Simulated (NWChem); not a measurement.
# C4H3S at 3 levels of theory: results, times and hardware

C4H3S (SMILES C#CC=C[S-]) has 8 atoms, and is taken here with a charge of −1 and with spin multiplicity 1. A run at the MP2/pcseg-1 level (89 basis functions) finished in 21 s in NWChem, on 1 thread of an AMD EPYC 9R45 (Zen 5). Every run below took under a minute.

Neighbour distances: C–S 1.69 Å, C–C 1.21 to 1.39 Å, C–H 1.05 to 1.09 Å. Single points with forces, computed with NWChem 7.3.0. Each one ran with 1 thread of an AMD EPYC 9R45 (Zen 5).
- HF (3-21G, 55 functions): 2.6 s; energy −547.87090 hartree
- B3LYP (6-31G*, 85 functions; Cartesian functions): 19 s; energy −552.37443 hartree, HOMO–LUMO gap 4.46 eV
- MP2 (pcseg-1, 89 functions; 9 frozen orbitals): 21 s; energy −551.26221 hartree, correlation energy −0.64129 hartree

No ratio to HF/3-21G is drawn for B3LYP/6-31G* or MP2/pcseg-1, since the runs differ in settings. The highest filled level lies above zero in at least one run, where the extra charge is then held only by the finite basis.

The MP2/pcseg-1 run was launched with `nwchem c4h3s.nw > c4h3s.out`.

Each time is the wall time of a single run on a host shared with other jobs, which makes it rough. The results hold for the settings shown, and need not be converged.
